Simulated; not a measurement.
# GaSiH2Cl3: results and run times by method

GaSiH2Cl3 (SMILES Cl[SiH2][Ga]([Cl])[Cl]) has 7 atoms, and is taken here as neutral and with spin multiplicity 3, which need not be its ground state. A run at the PBE0/def2-TZVPD level (253 basis functions) took 53 s, on 2 threads of an Arm Neoverse V2.

Neighbour distances: Ga–Cl 2.17 to 2.18 Å, Ga–Si 2.43 Å, Si–Cl 2.07 Å, Si–H 1.48 Å. Single point, run with an electronic-structure code. Settings: def2-TZVPD (253 functions); unrestricted. PBE0 took 53 s on 2 threads of an Arm Neoverse V2. Result: energy −3595.38718 hartree.

Another geometry was used too. Neighbour distances: Ga–Cl 2.11 to 2.12 Å, Ga–Si 2.42 Å, Si–Cl 2.01 Å, Si–H 1.47 Å. Single point, computed with an electronic-structure code. Settings: def2-SVP (114 functions); unrestricted; no search from other starts. r²SCAN-D4 took 6.3 s on 2 threads of an Arm Neoverse V2. Result: energy −3595.27390 hartree.

The PBE0/def2-TZVPD run was launched with `dft run input.yaml --threads 2 --pin off --max-ram 4350MiB --events-out events.jsonl --progress --plain --runs-dir runs`.

Times are wall-clock times, each measured once on a shared host, where other jobs can slow it. The program was a development build of December 2026, and later builds may differ in speed. Unless noted, its times include a search for a lower state from other starts. The results hold for the settings shown, and need not be converged.
